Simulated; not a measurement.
# Timings for Li9Nb7O24: PBE, HSE06 and more

The system is a supercell of composition Li9Nb7O24. A run at the HSE06 level (40 atoms, 1×1×1 shifted k mesh) finished in 36 s, on 8 threads of an Arm Neoverse V2, building on an earlier run. Every run below took under a minute.

Cell: 40 atoms, edges of 5.550, 11.101 and 11.101 Å, angles of 55.7°, 10.90 Å³ per atom. Single points with forces, computed with an electronic-structure code. Settings: a 1×1×1 shifted k mesh; no spin polarisation. Hardware for each run: 8 threads of an Arm Neoverse V2.

| Method | Basis | Gap (eV) | Largest force (eV/Å) | Wall time | Notes |
| --- | --- | --- | --- | --- | --- |
| PBE | PAW (an earlier set), 550 eV | 3.15 | 0.020 | 4.4 s |  |
| r²SCAN | PAW (an earlier set), 500 eV | 3.59 | 0.412 | 7.0 s |  |
| HSE06 | PAW (an earlier set), 420 eV | 4.85 | 1.302 | 36 s | started from an earlier run; also populations and analysis of states |

No ratio to PBE is drawn for r²SCAN or HSE06, since the runs differ in settings.

The HSE06 run was launched with `dft run input.yaml --threads 8 --pin off --max-ram 19783MiB --backend cpu --events-out ev --progress --plain --runs-dir out`.

Each time is the wall time of a single run on a host shared with other jobs, which makes it rough. The program was a development build of December 2026, and later builds may differ in speed. Gaps lie between the cell's highest filled and lowest empty level on the k mesh. The 1×1×1 mesh is coarse, and a denser one would cost more. Results belong to these settings; their convergence is not shown here.
